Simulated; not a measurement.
# What HF and r²SCAN cost for LiBH2SeO2

LiBH2SeO2 has 7 atoms, and is taken here as neutral and with spin multiplicity 1. A run at the r²SCAN-D4/def2-SVP level (93 basis functions) finished in 1.9 s, on 1 thread of an Intel Xeon Platinum 8488C (Sapphire Rapids). Every run below took under ten seconds.

Neighbour distances include: B–Se 1.77 Å, B–O 1.23 Å, Li–O 1.69 to 1.82 Å, Li–B 2.52 Å. Single points, computed with an electronic-structure code. Hardware for each run: 1 thread of an Intel Xeon Platinum 8488C (Sapphire Rapids).

| Method | Basis | Energy (hartree) | Wall time | Notes |
| --- | --- | --- | --- | --- |
| r²SCAN-D4 | def2-SVP (93 functions) | −2585.22181 | 1.9 s | no search from other starts |
| HF | STO-3G (40 functions) | −2554.28233 | 0.28 s |  |

No cost ratio is given, since the runs differ in settings.

The r²SCAN-D4/def2-SVP run was launched with `dft run input.yaml --threads 1 --pin off --max-ram 2610MiB --events-out events.jsonl --progress --plain --runs-dir runs`.

Times are wall-clock times, each measured once on a shared host, where other jobs can slow it. The times of the program are those of a development build of December 2026. Unless noted, its times include a search for a lower state from other starts. The results hold for the settings shown, and need not be converged.
